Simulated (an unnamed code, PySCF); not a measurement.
# The cost of calculations on C4H6BFO3

C4H6BFO3 (SMILES OB(O)C1=COCC1F) has 15 atoms, and is taken here as neutral and with spin multiplicity 1. A run at the CCSD(T)/def2-SVP level (156 basis functions) needed 52 s in the unnamed code, on 4 threads of an Arm Neoverse V2.

Neighbour distances include: C–F 1.40 Å, C–O 1.34 to 1.44 Å, B–O 1.37 Å, C–C 1.36 to 1.53 Å. Single points, computed with the unnamed code. Hardware for each run: 4 threads of an Arm Neoverse V2.

| Method | Basis | Energy (hartree) | Correlation energy (hartree) | Wall time | Notes |
| --- | --- | --- | --- | --- | --- |
| MP2 | def2-TZVPP (363 functions) | −505.67180 | −1.68756 | 8.7 s | 9 frozen orbitals |
| CCSD(T) | def2-SVP (156 functions) | −504.80929 | −1.42653 | 52 s | 9 frozen orbitals |

No ratio is drawn from the two times, since the runs differ in settings.

Another geometry was used too. Neighbour distances include: C–F 1.39 Å, C–O 1.35 to 1.42 Å, B–O 1.35 to 1.36 Å, C–C 1.34 to 1.54 Å. NMR calculation with field gradients, computed with PySCF 2.14.0 (with in-house routines). Settings: pcSseg-1 (183 functions); density fitting; PBE0. Result: mean C shielding 71.7 ppm, mean H shielding 26.62 ppm, HOMO–LUMO gap 6.57 eV.

Another geometry was used too. Neighbour distances include: C–F 1.39 Å, C–O 1.35 to 1.43 Å, B–O 1.35 to 1.36 Å, C–C 1.34 to 1.54 Å. Single point, computed with the unnamed code. Settings: def2-SVP (156 functions); no search from other starts. r²SCAN-D4 took 1.8 s on 4 threads of an Arm Neoverse V2. Result: energy −505.85155 hartree.

The CCSD(T)/def2-SVP run was launched with `dft run input.yaml --threads 4 --pin off --max-ram 7830MiB --events-out events.jsonl --progress --plain --runs-dir runs`.

Times are wall-clock times, each measured once on a host shared with other jobs, which makes it rough. The unnamed code was a development build of December 2026, and later builds may differ in speed. Unless noted, its times include a search for a lower state from other starts. Results belong to these settings; their convergence is not shown here.
